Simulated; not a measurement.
# AlS2F: results and run times by method

AlS2F (SMILES [F][Al]1[S][S]1) has 4 atoms, and is taken here as neutral and with spin multiplicity 1. A run at the CCSD(T)/def2-TZVPP level (157 basis functions) finished in 20 s, on 2 threads of an Arm Neoverse V2.

Neighbour distances: S–S 2.24 Å, Al–S 2.12 Å, Al–F 1.63 Å. The geometry need not be a minimum. Single points, run with an electronic-structure code. Settings: def2-TZVPP (157 functions). Each one ran with 2 threads of an Arm Neoverse V2.
- PBE-D4: 1.4 s; energy −1138.29451 hartree
- r²SCAN-D4: 4.0 s; energy −1138.73859 hartree
- B3LYP-D4: 2.5 s; energy −1138.91444 hartree
- PBE0-D4: 2.5 s; energy −1138.37400 hartree, HOMO–LUMO gap 4.48 eV
- ωB97M-V: 8.0 s; energy −1138.78230 hartree
- CCSD(T) (16 frozen orbitals): 20 s; energy −1137.32628 hartree, correlation energy −0.71091 hartree

On like hardware and at like settings, r²SCAN-D4 took about 2.9 times as long as PBE-D4, ωB97M-V about 5.7 times and CCSD(T) about 14 times.

The CCSD(T) run was launched with `dft run in.yaml --threads 2 --pin off --events-out ev --progress --plain --max-ram 4352MiB`.

Each time is the wall time of a single run on a shared host, where other jobs can slow it. The program was a development build of December 2026, and later builds may differ in speed. Unless noted, its times include a search for a lower state from other starts. The results hold for the settings shown, and need not be converged.
